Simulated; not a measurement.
# Timings for CaSiH3OI: HF and r²SCAN

CaSiH3OI has 7 atoms, and is taken here as neutral and with spin multiplicity 1. A run at the r²SCAN-D4/def2-SVP level (97 basis functions) finished in 5.1 s, on 1 thread of an Arm Neoverse V1. Every run below took under ten seconds.

Neighbour distances: Ca–I 2.82 Å, Si–O 1.50 Å, Ca–H 1.71 Å, Si–H 1.47 to 1.49 Å. No bond of normal length joins CaHI and SiH2O, which come within 3.28 Å. Single points, run with an electronic-structure code. Hardware for each run: 1 thread of an Arm Neoverse V1.

| Method | Basis | Energy (hartree) | Wall time | Notes |
| --- | --- | --- | --- | --- |
| r²SCAN-D4 | def2-SVP (97 functions) | −1341.60213 | 5.1 s | no search from other starts; core potential |
| HF | STO-3G (57 functions) | −7881.74743 | 0.76 s |  |

No ratio is drawn from the two times, since the runs differ in settings.

The r²SCAN-D4/def2-SVP run was launched with `dft run input.yaml --threads 1 --pin off --max-ram 2610MiB --events-out events.jsonl --progress --plain --runs-dir runs`.

Each time is the wall time of a single run on a shared host, where other jobs can slow it. The program was a development build of December 2026, and later builds may differ in speed. Unless noted, its times include a search for a lower state from other starts. Results belong to these settings; their convergence is not shown here.
